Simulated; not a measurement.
# How long does r²SCAN take for C2H2Be2O?

C2H2Be2O (SMILES [BeH][C]#C[O][BeH]) has 7 atoms, and is taken here as neutral and with spin multiplicity 1. A run at the r²SCAN-D4/def2-SVP level (70 basis functions) took 2.8 s, on 1 thread of an Arm Neoverse N1. Every run below took under ten seconds.

Neighbour distances include: C–O 1.27 Å, C–C 1.22 Å, Be–O 1.38 Å, Be–C 1.64 Å. Single points, computed with an electronic-structure code. Each run used 1 thread of an Arm Neoverse N1.

| Method | Basis | Energy (hartree) | Wall time | Notes |
| --- | --- | --- | --- | --- |
| r²SCAN-D4 | def2-SVP (70 functions) | −181.84486 | 2.8 s | no search from other starts |
| HF | STO-3G (27 functions) | −178.68967 | 0.32 s |  |

No ratio is drawn from the two times, since the runs differ in settings.

The r²SCAN-D4/def2-SVP run was launched with `dft run input.yaml --threads 1 --pin off --max-ram 2610MiB --events-out events.jsonl --progress --plain --runs-dir runs`.

Times are wall-clock times, each measured once on a host shared with other jobs, which makes it rough. The times of the program are those of a development build of December 2026. Unless noted, its times include a search for a lower state from other starts. The results hold for the settings shown, and need not be converged.
